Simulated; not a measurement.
# Timings for ScAgO2: PBE and r²SCAN

The system is a crystal of composition ScAgO2. A relaxation of cell and atoms at the r²SCAN level (4 atoms, 12×12×12 k mesh) finished in 1.7 min, on 1 thread of an Arm Neoverse V2. Every run below took under five minutes.

Starting cell: 4 atoms, space group R-3m, edges of 6.473 Å, angles of 28.7°, 13.86 Å³ per atom. Relaxations of cell and atoms, run with an electronic-structure code. Settings: a 12×12×12 k mesh; no spin polarisation.

| Method | Basis | Relaxed volume (Å³/atom) | Gap (eV) | Wall time | Hardware |
| --- | --- | --- | --- | --- | --- |
| PBE | PAW, 420 eV | 14.10 | 2.12 | 75 s | 1 thread, Arm Neoverse V1 |
| r²SCAN | PAW, 500 eV | 13.78 | 2.52 | 1.7 min | 1 thread, Arm Neoverse V2 |

No cost ratio is given, since the runs differ in hardware and settings.

The r²SCAN run was launched with `dft run input.yaml --threads 1 --pin off --max-ram 2560MiB --backend cpu --events-out ev --progress --plain --runs-dir out`.

Each time is the wall time of a single run on a shared host, where other jobs can slow it. The times of the program are those of a development build of December 2026. Gaps are read on the k mesh, which can miss the band edges. The results hold for the settings shown, and need not be converged.
